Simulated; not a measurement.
# What PBE and r²SCAN cost for IrAs

The system is a crystal of composition IrAs. A run at the r²SCAN level (2 atoms, 10×10×10 k mesh) needed 5.3 s, on 2 threads of an Arm Neoverse V1. Every run below took under ten seconds.

Cell: 2 atoms, space group F-43m, edges of 3.903 Å, angles of 60°, 21.02 Å³ per atom. Single points with forces and stress, run with an electronic-structure code. Settings: no spin polarisation. Each one ran with 2 threads of an Arm Neoverse V1.

| Method | Basis | k mesh | Gap (eV) | Pressure (GPa) | Wall time |
| --- | --- | --- | --- | --- | --- |
| PBE | PAW, 420 eV | 8×8×8 | none | −0.1 | 1.4 s |
| r²SCAN | PAW, 500 eV | 10×10×10 | none | −4.0 | 5.3 s |

No ratio is drawn from the two times, since the runs differ in settings.

The r²SCAN run was launched with `dft run input.yaml --threads 2 --pin off --max-ram 2662MiB --backend cpu --events-out ev --progress --plain --runs-dir out`.

Each time is the wall time of a single run on a shared host, where other jobs can slow it. The times of the program are those of a development build of December 2026. Results belong to these settings; their convergence is not shown here.
